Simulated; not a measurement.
# CH3AlClSi: results and run times by method

CH3AlClSi has 7 atoms, and is taken here with a charge of +1 and with spin multiplicity 1. A run at the CCSD(T)/def2-TZVPP level (199 basis functions) needed 50 s, on 2 threads of an Arm Neoverse V1. Every run below took under a minute.

Neighbour distances include: Si–Cl 2.38 Å, Si–C 1.66 Å, Al–C 1.80 Å, Cl–H 1.30 Å. Single points, run with an electronic-structure code. Settings: def2-TZVPP (199 functions). Hardware for each run: 2 threads of an Arm Neoverse V1.
- PBE-D4: 2.6 s; energy −1031.17252 hartree
- r²SCAN-D4: 5.5 s; energy −1031.58088 hartree
- B3LYP-D4: 5.5 s; energy −1031.75527 hartree
- PBE0-D4: 4.6 s; energy −1031.25305 hartree, HOMO–LUMO gap 5.26 eV
- ωB97M-V: 12 s; energy −1031.60908 hartree
- CCSD(T) (16 frozen orbitals): 50 s; energy −1030.22915 hartree, correlation energy −0.60209 hartree

At the same numerical settings on the same kind of machine, r²SCAN-D4 took about 2.1 times as long as PBE-D4, ωB97M-V about 4.4 times and CCSD(T) about 19 times.

The CCSD(T) run was launched with `dft run in.yaml --threads 2 --pin off --events-out ev --progress --plain --max-ram 4352MiB`.

Times are wall-clock times, each measured once on a host shared with other jobs, which makes it rough. The program was a development build of December 2026, and later builds may differ in speed. Unless noted, its times include a search for a lower state from other starts. Results belong to these settings; their convergence is not shown here.
